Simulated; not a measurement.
# What PBE and CCSD(T) cost for AlH3SO2

AlH3SO2 has 7 atoms, and is taken here as neutral and with spin multiplicity 1. A run at the CCSD(T)/def2-TZVPP level (188 basis functions) finished in 34 s, on 4 threads of an Arm Neoverse V1.

Neighbour distances: Al–S 2.17 Å, Al–O 1.69 Å, S–H 1.34 Å, O–H 0.95 to 0.96 Å. Single points, run with an electronic-structure code. Each one ran with 4 threads of an Arm Neoverse V1.

| Method | Basis | Energy (hartree) | Correlation energy (hartree) | HOMO–LUMO gap (eV) | Wall time | Notes |
| --- | --- | --- | --- | --- | --- | --- |
| BLYP-D4 | def2-TZVPP (188 functions) | −793.12336 | – | – | 1.3 s |  |
| PBE-D4 | def2-TZVPP (188 functions) | −792.66872 | – | – | 1.4 s |  |
| B97M-V | def2-TZVPP (188 functions) | −792.92719 | – | – | 5.5 s |  |
| r²SCAN-D4 | def2-TZVPP (188 functions) | −793.01142 | – | – | 3.0 s |  |
| B3LYP-D4 | def2-TZVPP (188 functions) | −793.18501 | – | – | 3.1 s |  |
| PBE0-D4 | def2-TZVPP (188 functions) | −792.72294 | – | 7.22 | 2.8 s |  |
| ωB97M-V | def2-TZVPP (188 functions) | −793.05462 | – | – | 8.0 s |  |
| PBE-QIDH | def2-TZVPP (188 functions) | −792.53049 | – | – | 3.7 s | 12 frozen orbitals |
| MP2 | def2-QZVPP (344 functions) | −792.01235 | −0.79741 | – | 16 s | 12 frozen orbitals |
| RPA@PBE | def2-TZVPP (188 functions) | −792.29869 | −1.15787 | – | 4.9 s | 12 frozen orbitals |
| CCSD(T) | def2-TZVPP (188 functions) | −791.97612 | −0.78727 | – | 34 s | 12 frozen orbitals |

At the same numerical settings on the same kind of machine, r²SCAN-D4/def2-TZVPP took about 2.2 times as long as PBE-D4/def2-TZVPP, PBE-QIDH/def2-TZVPP about 2.7 times and CCSD(T)/def2-TZVPP about 25 times. No ratio to PBE-D4/def2-TZVPP is drawn for some of the others, because of different settings or possibly different loads on the hosts.

The CCSD(T)/def2-TZVPP run was launched with `dft run in.yaml --threads 4 --pin off --events-out ev --progress --plain --max-ram 9574MiB`.

Times are wall-clock times, each measured once on a shared host, where other jobs can slow it. The times of the program are those of a development build of December 2026. Unless noted, its times include a search for a lower state from other starts. The results hold for the settings shown, and need not be converged.
